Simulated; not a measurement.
# C5H6F3N at 2 levels of theory: results, times and hardware

C5H6F3N (SMILES CC(=N)C(=CF)C(F)F) has 15 atoms, and is taken here as neutral and with spin multiplicity 1. A run at the r²SCAN-D4/def2-SVP level (156 basis functions) took 2.0 s, on 4 threads of an Arm Neoverse V2. Every run below took under ten seconds.

Neighbour distances include: C–F 1.33 to 1.36 Å, C–N 1.26 Å, C–C 1.33 to 1.51 Å, N–H 1.02 Å. Single points, computed with an electronic-structure code. Each one ran with 4 threads of an Arm Neoverse V2.

| Method | Basis | Energy (hartree) | Wall time | Notes |
| --- | --- | --- | --- | --- |
| r²SCAN-D4 | def2-SVP (156 functions) | −547.69424 | 2.0 s | no search from other starts |
| HF | STO-3G (51 functions) | −538.29460 | 0.20 s |  |

No ratio is drawn from the two times, since the runs differ in settings.

The r²SCAN-D4/def2-SVP run was launched with `dft run input.yaml --threads 4 --pin off --max-ram 7830MiB --events-out events.jsonl --progress --plain --runs-dir runs`.

Each time is the wall time of a single run on a host shared with other jobs, which makes it rough. The times of the program are those of a development build of December 2026. Unless noted, its times include a search for a lower state from other starts. The results hold for the settings shown, and need not be converged.
